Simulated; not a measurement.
# What PBE and MP2 cost for K8

K8 has 8 atoms, and is taken here as neutral and with spin multiplicity 5, which need not be its ground state. A run at the MP2/def2-TZVP level (264 basis functions) took 2.3 min, on 4 threads of an Arm Neoverse N1, building on an earlier run. Every run below took under five minutes.

Neighbour distances: K–K 4.28 to 5.01 Å. Single points, run with an electronic-structure code. Settings: unrestricted; no search from other starts. Each one ran with 4 threads of an Arm Neoverse N1.

| Method | Basis | Energy (hartree) | Correlation energy (hartree) | Wall time | Notes |
| --- | --- | --- | --- | --- | --- |
| PBE | def2-TZVP (264 functions) | −4797.65829 | – | 40 s | started from an earlier run |
| HF | STO-3G (104 functions) | −4744.69130 | – | 4.7 s |  |
| PBE0 | def2-TZVP (264 functions) | −4798.03382 | – | 1.9 min | started from an earlier run |
| r²SCAN0 | def2-TZVP (264 functions) | −4799.10247 | – | 3.8 min | started from an earlier run |
| PBE-QIDH | def2-TZVP (264 functions) | −4797.23466 | – | 99 s | 40 frozen orbitals; started from an earlier run |
| MP2 | def2-TZVP (264 functions) | −4794.58457 | −1.34304 | 2.3 min | 40 frozen orbitals; started from an earlier run |

No ratio to PBE/def2-TZVP is drawn for the higher levels, because of a start from an earlier run. ⟨S²⟩ of the unrestricted determinant reaches 7.22, against 6.00 for a pure spin state.

The MP2/def2-TZVP run was launched with `dft run in.yaml --threads 4 --pin off --events-out ev --progress --plain --max-ram 8704MiB`.

Each time is the wall time of a single run on a host shared with other jobs, which makes it rough. The times of the program are those of a development build of December 2026. The results hold for the settings shown, and need not be converged.
